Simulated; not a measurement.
The cost of calculations on GeH2OBrCl

GeH2OBrCl (SMILES [OH][GeH]([Cl])[Br]) has 6 atoms, and is taken here as neutral and with spin multiplicity 1. A run at the CCSD(T)/def2-TZVPP level (197 basis functions) needed 1.8 min, on 4 threads of an Arm Neoverse V1. Every run below took under five minutes.

Neighbour distances include: Ge–Br 2.29 Å, Ge–Cl 2.14 Å, Ge–O 1.75 Å, Ge–H 1.52 Å. Single points, run with an electronic-structure code. Each run used 4 threads of an Arm Neoverse V1.

Method        Basis                       Energy (hartree)  Correlation energy (hartree)  HOMO–LUMO gap (eV)  Dipole (D)  Wall time  Notes
LDA           def2-TZVPP (197 functions)  −5179.20731       –                             5.21                –           1.1 s
BLYP-D4       def2-TZVPP (197 functions)  −5188.02783       –                             5.20                –           1.8 s
B97M-V        def2-TZVPP (197 functions)  −5186.96120       –                             6.11                –           8.0 s
r²SCAN-D4     def2-TZVPP (197 functions)  −5187.86678       –                             5.96                0.60        4.7 s      also forces
CAM-B3LYP-D4  def2-TZVPP (197 functions)  −5188.19454       –                             9.99                –           3.6 s
HSE06-D4      def2-TZVPP (197 functions)  −5187.16266       –                             6.89                –           3.4 s
PBE0-D4       def2-TZVPP (197 functions)  −5187.16863       –                             7.66                –           3.1 s
PBE-QIDH      def2-TZVPP (197 functions)  −5186.43809       –                             –                   –           4.8 s      24 frozen orbitals
MP2           def2-QZVPP (365 functions)  −5185.16517       −1.57335                      –                   –           18 s       24 frozen orbitals
RPA@PBE       def2-TZVPP (197 functions)  −5184.87024       −1.45648                      –                   –           3.7 s      24 frozen orbitals
CCSD(T)       def2-TZVPP (197 functions)  −5184.49373       −1.00967                      –                   –           1.8 min    24 frozen orbitals

With matching settings and hardware, PBE-QIDH/def2-TZVPP took about 4.3 times as long as LDA/def2-TZVPP, RPA@PBE/def2-TZVPP about 3.4 times and CCSD(T)/def2-TZVPP about 100 times. No ratio to LDA/def2-TZVPP is drawn for r²SCAN-D4/def2-TZVPP or MP2/def2-QZVPP, since the runs differ in settings.

The CCSD(T)/def2-TZVPP run was launched with:
    dft run in.yaml --threads 4 --pin off --events-out ev --progress --plain --max-ram 10444MiB

Each time is the wall time of a single run on a host shared with other jobs, which makes it rough. The times of the program are those of a development build of December 2026. Unless noted, its times include a search for a lower state from other starts. Results belong to these settings; their convergence is not shown here.
